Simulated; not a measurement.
# Timings for CH2OSSi: PBE, CCSD(T) and more

CH2OSSi has 6 atoms, and is taken here as neutral and with spin multiplicity 1. A run at the CCSD(T)/def2-TZVPP level (174 basis functions) needed 45 s, on 2 threads of an Arm Neoverse V2. Every run below took under a minute.

Neighbour distances include: S–O 1.64 Å, Si–C 1.89 Å, C–O 1.28 Å, Si–H 1.53 Å. Single points, computed with an electronic-structure code. Settings: def2-TZVPP (174 functions). Hardware for each run: 2 threads of an Arm Neoverse V2.
- PBE-D4: 3.3 s; energy −801.69848 hartree
- r²SCAN-D4: 6.5 s; energy −802.01158 hartree
- B3LYP-D4: 3.0 s; energy −802.17717 hartree
- PBE0-D4: 2.9 s; energy −801.73757 hartree, HOMO–LUMO gap 2.52 eV
- ωB97M-V: 9.0 s; energy −802.04361 hartree
- CCSD(T) (12 frozen orbitals): 45 s; energy −800.99132 hartree, correlation energy −0.74699 hartree

On like hardware and at like settings, r²SCAN-D4 took about 2.0 times as long as PBE-D4, ωB97M-V about 2.8 times and CCSD(T) about 14 times. The T1 diagnostic reaches 0.046, so coupled cluster is less dependable here than usual.

The CCSD(T) run was launched with `dft run in.yaml --threads 2 --pin off --events-out ev --progress --plain --max-ram 4352MiB`.

Times are wall-clock times, each measured once on a host shared with other jobs, which makes it rough. The times of the program are those of a development build of December 2026. Unless noted, its times include a search for a lower state from other starts. The results hold for the settings shown, and need not be converged.
